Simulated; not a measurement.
# Timings for C3H9BClN: PBE0, CCSD(T) and more

C3H9BClN (SMILES CCNB(C)Cl) has 15 atoms, and is taken here as neutral and with spin multiplicity 3, which need not be its ground state. A run at the CCSD(T)/def2-SVP level (133 basis functions) needed 87 s, on 4 threads of an Arm Neoverse V1. Every run below took under five minutes.

Neighbour distances include: B–Cl 1.92 Å, C–N 1.44 Å, C–C 1.54 Å, B–N 1.51 Å. Single points, run with an electronic-structure code. Settings: unrestricted. Each run used 4 threads of an Arm Neoverse V1.
- MP2 (def2-TZVPP, 323 functions; 10 frozen orbitals): 15 s; energy −658.51721 hartree, correlation energy −0.99162 hartree
- CCSD(T) (def2-SVP, 133 functions; 10 frozen orbitals): 87 s; energy −658.04416 hartree, correlation energy −0.89231 hartree

No ratio is drawn from the two times, since the runs differ in settings.

Another geometry was used too. Neighbour distances include: B–Cl 1.80 Å, C–N 1.46 Å, C–C 1.53 Å, B–N 1.40 Å. Single point, run with an electronic-structure code. Settings: def2-SVPD (199 functions); unrestricted. PBE0 took 14 s on 4 threads of an Arm Neoverse V1. Result: energy −658.76095 hartree.

The CCSD(T)/def2-SVP run was launched with `dft run input.yaml --threads 4 --pin off --max-ram 7830MiB --events-out events.jsonl --progress --plain --runs-dir runs`.

Each time is the wall time of a single run on a shared host, where other jobs can slow it. The times of the program are those of a development build of December 2026. Unless noted, its times include a search for a lower state from other starts. The results hold for the settings shown, and need not be converged.
